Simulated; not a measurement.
# CH6BeInN at 2 levels of theory: results, times and hardware

CH6BeInN has 10 atoms, and is taken here as neutral and with spin multiplicity 1. A run at the r²SCAN-D4/def2-SVP level (93 basis functions) took 3.9 s, on 2 threads of an Intel Xeon at 2.5 GHz (Skylake/Cascade Lake).

Neighbour distances include: In–N 2.38 Å, Be–In 2.97 Å, C–N 1.50 Å, Be–C 1.76 Å. Single points, run with an electronic-structure code. Hardware for each run: 2 threads of an Intel Xeon at 2.5 GHz (Skylake/Cascade Lake).
- r²SCAN-D4 (def2-SVP, 93 functions; no search from other starts; core potential): 3.9 s; energy −301.22625 hartree
- HF (STO-3G, 48 functions): 2.0 s; energy −5791.89734 hartree

No cost ratio is given, since the runs differ in settings.

The r²SCAN-D4/def2-SVP run was launched with `dft run input.yaml --threads 2 --pin off --max-ram 4350MiB --events-out events.jsonl --progress --plain --runs-dir runs`.

Times are wall-clock times, each measured once on a host shared with other jobs, which makes it rough. The program was a development build of December 2026, and later builds may differ in speed. Unless noted, its times include a search for a lower state from other starts. Results belong to these settings; their convergence is not shown here.
